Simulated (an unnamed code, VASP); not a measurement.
# How long does r²SCAN take for AlPO4?

The system is a periodic cell of composition AlPO4. A run at the r²SCAN level (36 atoms, 3×3×3 k mesh) finished in 5.0 min in the unnamed code, on 1 thread of an Arm Neoverse V1.

Cell: 36 atoms, space group Aem2, edges of 9.720, 8.838 and 8.838 Å, angles of 121.6°, 90° and 90°, 17.97 Å³ per atom. Single points with forces, stress, populations, fields on a grid and field gradients, computed with the unnamed code. Settings: a 3×3×3 k mesh; no spin polarisation. Each run used 1 thread of an Arm Neoverse V1.
- PBE (plane waves to 420 eV with PAW): 2.6 min; gap 5.54 eV, pressure 4.4 GPa, largest force 0.642 eV/Å
- r²SCAN (plane waves to 500 eV with PAW): 5.0 min; gap 6.21 eV, pressure 1.0 GPa, largest force 0.224 eV/Å

No ratio is drawn from the two times, since the runs differ in settings.

The cell is the same as above. Single point with forces, stress and field gradients, run with VASP 6.6.1. Settings: plane waves to 580 eV with PAW (Al, O, P); a 3×3×3 k mesh; no spin polarisation. Result: gap 6.21 eV, pressure 0.0 GPa, largest force 0.019 eV/Å.

The r²SCAN (unnamed code) run was launched with `dft run input.yaml --threads 1 --pin off --max-ram 2560MiB --backend cpu --events-out ev --progress --plain --runs-dir out`.

Times are wall-clock times, each measured once on a host shared with other jobs, which makes it rough. The unnamed code was a development build of December 2026, and later builds may differ in speed. Gaps are read on the k mesh, which can miss the band edges. The results hold for the settings shown, and need not be converged.
